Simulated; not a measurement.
# The cost of calculations on SrIn31O47

The system is a supercell of composition SrIn31O47. A run at the HSE06 level (79 atoms, 1×1×1 k mesh) finished in 6.0 min, on 8 threads of an Intel Xeon at 2.7 GHz, building on an earlier run. Every run below took under ten minutes.

Cell: 79 atoms, edges of 10.289 Å, angles of 90°, 13.79 Å³ per atom. Single points with forces, computed with an electronic-structure code. Settings: spin-polarised; total moment held.

| Method | Basis | k mesh | Gap (eV) | Largest force (eV/Å) | Net moment (μB) | Wall time | Hardware | Notes |
| --- | --- | --- | --- | --- | --- | --- | --- | --- |
| PBE | PAW (an earlier set), 420 eV | 2×2×2 shifted | 0.04 | 0.178 | 1.00 | 2.9 min | 8 threads, Intel Xeon at 2.7 GHz | started from an earlier run; also populations, field gradients and analysis of states |
| r²SCAN | PAW (an earlier set), 500 eV | 1×1×1 | 0.06 | 0.275 | 1.00 | 43 s | 8 threads, Intel Xeon at 2.7 GHz |  |
| HSE06 | PAW (an earlier set), 420 eV | 1×1×1 | 0.28 | 0.308 | 1.00 | 6.0 min | 8 threads, Intel Xeon at 2.7 GHz | started from an earlier run; also populations, field gradients and analysis of states |
| HSE06 | PAW (an earlier set), 420 eV | 1×1×1 | 0.28 | 0.308 | 1.00 | 48 s | 1 × NVIDIA H100 + 4 threads, AMD EPYC 7R13 (Zen 3) | started from an earlier run; also populations, field gradients and analysis of states |

No ratio to PBE is drawn for r²SCAN, HSE06 (CPU) or HSE06 (GPU), since the runs differ in hardware or settings. At one k point in this cell, the results of HSE06 (CPU) and HSE06 (GPU) may be off.

The HSE06 (CPU) run was launched with `dft run input.yaml --threads 8 --pin off --max-ram 19783MiB --backend cpu --events-out ev --progress --plain --runs-dir out`.

Times are wall-clock times, each measured once on a host shared with other jobs, which makes it rough. Other jobs may have used the GPU too. The times of the program are those of a development build of December 2026. With spin, its times can include a search for a lower state. Gaps lie between the cell's highest filled and lowest empty level on the k mesh. The results hold for the settings shown, and need not be converged.
